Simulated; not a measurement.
The cost of calculations on C2H7AlOSn

C2H7AlOSn has 12 atoms, and is taken here as neutral and with spin multiplicity 1. A run at the CCSD(T)/def2-TZVPP level (283 basis functions) needed 9.0 s, on one NVIDIA H100 GPU and 2 threads of an AMD EPYC 7R13 (Zen 3).

Neighbour distances include: Al–Sn 2.69 Å, Sn–C 2.24 Å, Al–C 2.24 Å, C–O 1.33 Å. Single points, computed with an electronic-structure code. Settings: core potential. Each run used one NVIDIA H100 GPU and 2 threads of an AMD EPYC 7R13 (Zen 3).

Method     Basis                       Energy (hartree)  Correlation energy (hartree)  HOMO–LUMO gap (eV)  Dipole (D)  Wall time  Notes
PBE-D4     def2-TZVPP (283 functions)  −612.07761        –                             3.43                1.70        2.5 s      also forces
r²SCAN-D4  def2-TZVPP (283 functions)  −612.36946        –                             3.80                1.76        3.2 s      also forces
B3LYP-D4   def2-TZVPP (283 functions)  −612.51549        –                             4.88                1.56        4.9 s      also forces
PBE0-D4    def2-TZVPP (283 functions)  −612.11781        –                             5.23                –           2.7 s
ωB97X-V    def2-TZVPP (283 functions)  −612.28843        –                             9.34                –           3.7 s
B2PLYP     def2-TZVPP (283 functions)  −611.94110        –                             –                   –           3.4 s      12 frozen orbitals
MP2        def2-QZVPP (533 functions)  −611.21370        −1.24726                      –                   –           3.9 s      12 frozen orbitals
CCSD(T)    def2-TZVPP (283 functions)  −611.01242        −1.06150                      –                   –           9.0 s      12 frozen orbitals

No ratio to PBE-D4/def2-TZVPP is drawn for the higher levels, because of different settings or a GPU on a shared host.

The CCSD(T)/def2-TZVPP run was launched with:
    dft run in.yaml --threads 2 --pin off --events-out ev --progress --plain --max-ram 22528MiB --backend cuda --devices 0, --max-vram 18GiB

Each time is the wall time of a single run on a shared host, where other jobs can slow it. Other jobs may have used the GPU too. The program was a development build of December 2026, and later builds may differ in speed. Unless noted, its times include a search for a lower state from other starts. The results hold for the settings shown, and need not be converged.
